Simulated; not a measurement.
# The cost of calculations on ZrHO2

ZrHO2 has 4 atoms, and is taken here as neutral and with spin multiplicity 4, which need not be its ground state. A run at the CCSDT(Q)/def2-SVP level (64 basis functions) finished in 78 s, on one NVIDIA H100 GPU and 2 threads of an AMD EPYC 7R13 (Zen 3). Every run below took under ten minutes.

Neighbour distances: Zr–O 1.74 to 1.94 Å, Zr–H 1.89 Å. Single points, run with an electronic-structure code. Settings: def2-SVP (64 functions); unrestricted; core potential.

| Method | Energy (hartree) | Correlation energy (hartree) | Wall time | Hardware | Notes |
| --- | --- | --- | --- | --- | --- |
| PBE | −197.70785 | – | 9.0 s | 1 thread, AMD EPYC 7R13 (Zen 3) |  |
| r²SCAN | −197.78798 | – | 16 s | 1 thread, AMD EPYC 7R13 (Zen 3) |  |
| HF | −196.60856 | – | 12 s | 1 thread, AMD EPYC 7R13 (Zen 3) |  |
| B3LYP | −197.84497 | – | 9.5 s | 1 thread, AMD EPYC 7R13 (Zen 3) |  |
| PBE0 | −197.65018 | – | 11 s | 1 thread, AMD EPYC 7R13 (Zen 3) |  |
| ωB97M-V | −197.67504 | – | 52 s | 1 thread, AMD EPYC 7R13 (Zen 3) |  |
| B2PLYP | −197.51567 | – | 22 s | 1 thread, AMD EPYC 7R13 (Zen 3) | 6 frozen orbitals |
| RPA@PBE | −197.23902 | −0.78927 | 11 s | 1 thread, AMD EPYC 7R13 (Zen 3) | 6 frozen orbitals |
| CCSD(T) | −197.03351 | −0.46168 | 5.1 min | 1 thread, AMD EPYC 7R13 (Zen 3) | 6 frozen orbitals |
| CCSDT(Q) | −197.03961 | −0.46777 | 78 s | 1 × NVIDIA H100 + 2 threads, AMD EPYC 7R13 (Zen 3) | 6 frozen orbitals |

No ratio to PBE is drawn for the higher levels, because of different hardware or searches for a lower state. Some correlated runs don't start from the lowest Hartree–Fock determinant. CCSDT(Q) lies 6.10 millihartree below CCSD(T). The T1 diagnostic reaches 0.073, so coupled cluster is less dependable here than usual.

The CCSDT(Q) run was launched with `dft run in.yaml --threads 2 --pin off --events-out ev --progress --plain --max-ram 24576MiB --backend cuda --devices 0, --max-vram 18GiB`.

Each time is the wall time of a single run on a host shared with other jobs, which makes it rough. Other jobs may have used the GPU too. The times of the program are those of a development build of December 2026. Unless noted, its times include a search for a lower state from other starts. The results hold for the settings shown, and need not be converged.
